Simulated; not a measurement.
# Timings for SiNHF: PBE, CCSD(T) and more

SiNHF has 4 atoms, and is taken here as neutral and with spin multiplicity 6, which need not be its ground state. A run at the CCSD(T)/def2-QZVPP level (214 basis functions) took 7.7 min, on 4 threads of an Arm Neoverse V1. Every run below took under ten minutes.

Neighbour distances: Si–F 1.60 Å, Si–N 1.83 Å, Si–H 1.50 Å. Single points, run with an electronic-structure code. Settings: unrestricted.

| Method | Basis | Energy (hartree) | Correlation energy (hartree) | Wall time | Hardware | Notes |
| --- | --- | --- | --- | --- | --- | --- |
| BLYP | def2-QZVPP (214 functions) | −444.40374 | – | 16 s | 1 thread, Arm Neoverse V1 |  |
| PBE | def2-QZVPP (214 functions) | −444.11493 | – | 16 s | 1 thread, Arm Neoverse V1 |  |
| B97M-V | def2-QZVPP (214 functions) | −444.29467 | – | 39 s | 1 thread, Arm Neoverse V1 |  |
| r²SCAN | def2-QZVPP (214 functions) | −444.33181 | – | 23 s | 1 thread, Arm Neoverse V1 |  |
| HF | def2-QZVPP (214 functions) | −443.22459 | – | 23 s | 1 thread, Arm Neoverse V1 |  |
| B3LYP | def2-QZVPP (214 functions) | −444.43326 | – | 18 s | 1 thread, Arm Neoverse V1 |  |
| PBE0 | def2-QZVPP (214 functions) | −444.13666 | – | 14 s | 1 thread, Arm Neoverse V1 |  |
| ωB97M-V | def2-QZVPP (214 functions) | −444.34314 | – | 68 s | 1 thread, Arm Neoverse V1 |  |
| B2PLYP | def2-QZVPP (214 functions) | −444.20688 | – | 31 s | 1 thread, Arm Neoverse V1 | 7 frozen orbitals |
| RPA@PBE | cc-pVDZ (51 functions) | −443.65400 | −0.60818 | 4.2 s | 1 thread, AMD EPYC 7R13 (Zen 3) | 7 frozen orbitals |
| CCSD(T) | def2-QZVPP (214 functions) | −443.75062 | −0.52603 | 7.7 min | 4 threads, Arm Neoverse V1 | 7 frozen orbitals |
| CCSDT(Q) | cc-pVDZ (51 functions) | −443.48473 | −0.37626 | 8.5 s | 1 × NVIDIA H100 + 2 threads, AMD EPYC 7R13 (Zen 3) | 7 frozen orbitals |

No ratio to PBE/def2-QZVPP is drawn for the higher levels, because of different hardware or settings or searches for a lower state.

The CCSD(T)/def2-QZVPP run was launched with `dft run in.yaml --threads 4 --pin off --events-out ev --progress --plain --max-ram 9574MiB`.

Times are wall-clock times, each measured once on a host shared with other jobs, which makes it rough. Other jobs may have used the GPU too. The program was a development build of December 2026, and later builds may differ in speed. Unless noted, its times include a search for a lower state from other starts. Results belong to these settings; their convergence is not shown here.
